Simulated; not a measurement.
# C6H9Al at 3 levels of theory: results, times and hardware

C6H9Al (SMILES C=CC1=C[CH2][AlH][CH2]1) has 16 atoms, and is taken here as neutral and with spin multiplicity 1. A run at the CCSD(T)/def2-SVP level (147 basis functions) finished in 19 s, on 4 threads of an Arm Neoverse V2.

Neighbour distances: Al–C 1.97 Å, C–C 1.34 to 1.52 Å, Al–H 1.59 Å, C–H 1.09 to 1.11 Å. Single points, computed with an electronic-structure code. Hardware for each run: 4 threads of an Arm Neoverse V2.
- MP2 (def2-TZVPP, 354 functions; 11 frozen orbitals): 7.5 s; energy −475.46573 hartree, correlation energy −1.05706 hartree
- CCSD(T) (def2-SVP, 147 functions; 11 frozen orbitals): 19 s; energy −475.04522 hartree, correlation energy −0.97257 hartree

No ratio is drawn from the two times, since the runs differ in settings.

Another geometry was used too. Neighbour distances: Al–C 2.00 Å, C–C 1.33 to 1.51 Å, Al–H 1.54 Å, C–H 1.08 to 1.10 Å. Single point, computed with an electronic-structure code. Settings: def2-SVP (147 functions); no search from other starts. r²SCAN-D4 took 1.7 s on 4 threads of an Arm Neoverse V2. Result: energy −476.01426 hartree.

The CCSD(T)/def2-SVP run was launched with `dft run input.yaml --threads 4 --pin off --max-ram 7830MiB --events-out events.jsonl --progress --plain --runs-dir runs`.

Times are wall-clock times, each measured once on a shared host, where other jobs can slow it. The times of the program are those of a development build of December 2026. Unless noted, its times include a search for a lower state from other starts. Results belong to these settings; their convergence is not shown here.
